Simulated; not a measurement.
# The cost of calculations on Si2S2

Si2S2 has 4 atoms, and is taken here with a charge of +1 and with spin multiplicity 2. A run at the CCSD(T)/def2-TZVPP level (168 basis functions) finished in 32 s, on 4 threads of an Arm Neoverse V2, building on an earlier run.

Neighbour distances: Si–S 2.17 Å. Single points, run with an electronic-structure code. Settings: unrestricted; no search from other starts; started from an earlier run. Hardware for each run: 4 threads of an Arm Neoverse V2.
- PBE-D4 (def2-TZVP, 148 functions): 1.4 s; energy −1374.55698 hartree
- r²SCAN-D4 (def2-TZVP, 148 functions): 4.2 s; energy −1375.06369 hartree
- PBE0-D4 (def2-TZVP, 148 functions): 2.2 s; energy −1374.65655 hartree
- CCSD(T) (def2-TZVPP, 168 functions; 20 frozen orbitals): 32 s; energy −1373.32266 hartree, correlation energy −0.58627 hartree

No ratio to PBE-D4/def2-TZVP is drawn for r²SCAN-D4/def2-TZVP, PBE0-D4/def2-TZVP or CCSD(T)/def2-TZVPP, because of different settings or a start from an earlier run.

The CCSD(T)/def2-TZVPP run was launched with `dft run in.yaml --threads 4 --pin off --events-out ev --progress --plain --max-ram 3916MiB`.

Times are wall-clock times, each measured once on a shared host, where other jobs can slow it. The program was a development build of December 2026, and later builds may differ in speed. Results belong to these settings; their convergence is not shown here.
